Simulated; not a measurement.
Timings for RuInF4: PBE and r²SCAN

The system is a crystal of composition RuInF4. A run at the r²SCAN level (12 atoms, 6×6×6 k mesh) took 9.0 min, on 1 thread of an Arm Neoverse N1.

Starting cell: 12 atoms, space group I4/mcm, edges of 7.736 Å, angles of 139°, 139° and 59.4°, 16.45 Å³ per atom. Relaxation of cell and atoms, run with an electronic-structure code. Further output: populations. Settings: plane waves to 420 eV with PAW; an 8×8×8 k mesh; spin-polarised. PBE took 16 min on 1 thread of an Arm Neoverse N1. Result: relaxed volume 16.43 Å³/atom, no gap, net moment 2.00 μB.

Another cell: 12 atoms, space group I4/mcm, edges of 7.365 Å, angles of 128.1°, 128.1° and 76.4°, 20.02 Å³ per atom. Single point with forces, stress and populations, computed with an electronic-structure code. Settings: plane waves to 500 eV with PAW; a 6×6×6 k mesh; spin-polarised. r²SCAN took 9.0 min on 1 thread of an Arm Neoverse N1. Result: gap 1.45 eV, pressure −2.1 GPa, largest force 0.202 eV/Å, net moment 6.00 μB.

The r²SCAN run was launched with:
    dft run input.yaml --threads 1 --pin off --max-ram 2560MiB --backend cpu --events-out ev --progress --plain --runs-dir out

Times are wall-clock times, each measured once on a shared host, where other jobs can slow it. The program was a development build of December 2026, and later builds may differ in speed. With spin, its times can include a search for a lower state. Gaps are read on the k mesh, which can miss the band edges. Some runs may not have reached the lowest state. The results hold for the settings shown, and need not be converged.
